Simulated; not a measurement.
AlSi2NH3Cl: results and run times by method

AlSi2NH3Cl has 8 atoms, and is taken here as neutral and with spin multiplicity 1. A run at the r²SCAN-D4/def2-SVP level (101 basis functions) needed 1.4 s, on 2 threads of an Intel Xeon Platinum 8375C (Ice Lake).

Neighbour distances: Al–Cl 2.07 Å, Al–Si 2.40 Å, Si–N 1.61 to 1.70 Å, Al–H 1.61 Å. No bond of normal length joins AlSi2NHCl, H and H, which come within 0.81 Å. Single points, computed with an electronic-structure code. Each run used 2 threads of an Intel Xeon Platinum 8375C (Ice Lake).

Method     Basis                     Energy (hartree)  HOMO–LUMO gap (eV)  Wall time  Notes
r²SCAN-D4  def2-SVP (101 functions)  −1337.56230       0.81                1.4 s      no search from other starts
HF         STO-3G (44 functions)     −1320.24096       –                   0.20 s

No ratio is drawn from the two times, since the runs differ in settings.

The r²SCAN-D4/def2-SVP run was launched with:
    dft run input.yaml --threads 2 --pin off --max-ram 4350MiB --events-out events.jsonl --progress --plain --runs-dir runs

Each time is the wall time of a single run on a host shared with other jobs, which makes it rough. The times of the program are those of a development build of December 2026. Unless noted, its times include a search for a lower state from other starts. The results hold for the settings shown, and need not be converged.
